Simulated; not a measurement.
# CH6BFN: results and run times by method

CH6BFN (SMILES CB([NH3+])F) has 10 atoms, and is taken here with a charge of +1 and with spin multiplicity 1. A run at the CCSD(T)/def2-TZVP level (160 basis functions) took 32 s, on 2 threads of an Arm Neoverse V1.

Neighbour distances include: B–F 1.30 Å, B–N 1.58 Å, B–C 1.53 Å, N–H 1.03 Å. Single points, computed with an electronic-structure code. Hardware for each run: 2 threads of an Arm Neoverse V1.

| Method | Basis | Energy (hartree) | Correlation energy (hartree) | HOMO–LUMO gap (eV) | Wall time | Notes |
| --- | --- | --- | --- | --- | --- | --- |
| PBE0 | def2-TZVPD (205 functions) | −220.84645 | – | 9.55 | 4.5 s | also forces |
| CCSD(T) | def2-TZVP (160 functions) | −220.66512 | −0.77461 | – | 32 s | 4 frozen orbitals |

No cost ratio is given, since the runs differ in settings.

Another geometry was used too. Neighbour distances include: B–F 1.29 Å, B–N 1.57 Å, B–C 1.54 Å, N–H 1.02 to 1.03 Å. Single point, computed with an electronic-structure code. Settings: def2-SVP (86 functions); no search from other starts. r²SCAN-D4 took 1.3 s on 2 threads of an Arm Neoverse V1. Result: energy −220.71707 hartree.

The CCSD(T)/def2-TZVP run was launched with `dft run input.yaml --threads 2 --pin off --max-ram 4350MiB --events-out events.jsonl --progress --plain --runs-dir runs`.

Each time is the wall time of a single run on a host shared with other jobs, which makes it rough. The program was a development build of December 2026, and later builds may differ in speed. Unless noted, its times include a search for a lower state from other starts. Results belong to these settings; their convergence is not shown here.
